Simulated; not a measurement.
Timings for AlBSi2H8: PBE, CCSD(T) and more

AlBSi2H8 (SMILES [SiH3][BH][AlH][SiH3]) has 12 atoms, and is taken here as neutral and with spin multiplicity 1. A run at the CCSD(T)/def2-TZVPP level (269 basis functions) needed 1.7 min, on 4 threads of an Arm Neoverse V1. Every run below took under five minutes.

Neighbour distances include: Al–Si 2.47 Å, B–Si 2.01 Å, Al–B 2.10 Å, Si–H 1.49 to 1.50 Å. Single points, computed with an electronic-structure code. Hardware for each run: 4 threads of an Arm Neoverse V1.

Method     Basis                       Energy (hartree)  Correlation energy (hartree)  HOMO–LUMO gap (eV)  Dipole (D)  Wall time  Notes
PBE-D4     def2-TZVPP (269 functions)  −850.54122        –                             2.32                0.57        2.8 s      also forces
r²SCAN-D4  def2-TZVPP (269 functions)  −850.92889        –                             2.77                0.64        5.0 s      also forces
B3LYP-D4   def2-TZVPP (269 functions)  −851.12846        –                             3.94                0.76        5.5 s      also forces
PBE0-D4    def2-TZVPP (269 functions)  −850.63629        –                             4.27                –           3.3 s
ωB97X-V    def2-TZVPP (269 functions)  −850.89722        –                             8.64                –           9.0 s
B2PLYP     def2-TZVPP (269 functions)  −850.63355        –                             –                   –           6.0 s      16 frozen orbitals
MP2        def2-QZVPP (507 functions)  −849.58145        −0.45867                      –                   –           33 s       16 frozen orbitals
CCSD(T)    def2-TZVPP (269 functions)  −849.62156        −0.52473                      –                   –           1.7 min    16 frozen orbitals

With matching settings and hardware, r²SCAN-D4/def2-TZVPP took about 1.8 times as long as PBE-D4/def2-TZVPP, and B3LYP-D4/def2-TZVPP about 2.0 times. No ratio to PBE-D4/def2-TZVPP is drawn for the other higher levels, since the runs differ in settings.

The CCSD(T)/def2-TZVPP run was launched with:
    dft run in.yaml --threads 4 --pin off --events-out ev --progress --plain --max-ram 10444MiB

Each time is the wall time of a single run on a shared host, where other jobs can slow it. The program was a development build of December 2026, and later builds may differ in speed. Unless noted, its times include a search for a lower state from other starts. The results hold for the settings shown, and need not be converged.
